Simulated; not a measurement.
# C2H9BSe: results and run times by method

C2H9BSe has 13 atoms, and is taken here as neutral and with spin multiplicity 1. A run at the CCSD(T)/def2-TZVP level (195 basis functions) finished in 72 s, on 4 threads of an Arm Neoverse V2, building on an earlier run. Every run below took under five minutes.

Neighbour distances: C–Se 1.93 Å, B–Se 2.07 Å, C–H 1.10 Å, B–H 1.22 Å. Single points, computed with an electronic-structure code. Settings: no search from other starts. Each one ran with 4 threads of an Arm Neoverse V2.

| Method | Basis | Energy (hartree) | Correlation energy (hartree) | HOMO–LUMO gap (eV) | Wall time | Notes |
| --- | --- | --- | --- | --- | --- | --- |
| PBE-D4 | def2-TZVP (195 functions) | −2507.53161 | – | 5.58 | 1.7 s | started from an earlier run |
| revPBE-D4 | def2-TZVP (195 functions) | −2507.84990 | – | 5.61 | 1.7 s | started from an earlier run |
| B97M-V | def2-TZVP (195 functions) | −2507.62392 | – | 6.17 | 8.0 s | started from an earlier run |
| r²SCAN-D4 | def2-TZVP (195 functions) | −2507.97003 | – | 6.10 | 3.6 s | started from an earlier run |
| HF | 6-31G (72 functions) | −2505.05128 | – | 14.18 | 0.40 s |  |
| BHLYP-D4 | def2-TZVP (195 functions) | −2507.97556 | – | 9.64 | 2.5 s | started from an earlier run |
| PBE0-D4 | def2-TZVP (195 functions) | −2507.63439 | – | 7.67 | 2.4 s | started from an earlier run |
| ωB97M-V | def2-TZVP (195 functions) | −2507.83188 | – | 11.69 | 8.0 s | started from an earlier run |
| RPA@PBE | def2-TZVP (195 functions) | −2506.72260 | −1.26327 | – | 4.0 s | 12 frozen orbitals; started from an earlier run |
| CCSD(T) | def2-TZVP (195 functions) | −2506.34589 | −0.83714 | – | 72 s | 12 frozen orbitals; started from an earlier run |

No ratio to PBE-D4/def2-TZVP is drawn for the higher levels, because of a start from an earlier run.

The CCSD(T)/def2-TZVP run was launched with `dft run in.yaml --threads 4 --pin off --events-out ev --progress --plain --max-ram 3916MiB`.

Times are wall-clock times, each measured once on a shared host, where other jobs can slow it. The program was a development build of December 2026, and later builds may differ in speed. The results hold for the settings shown, and need not be converged.
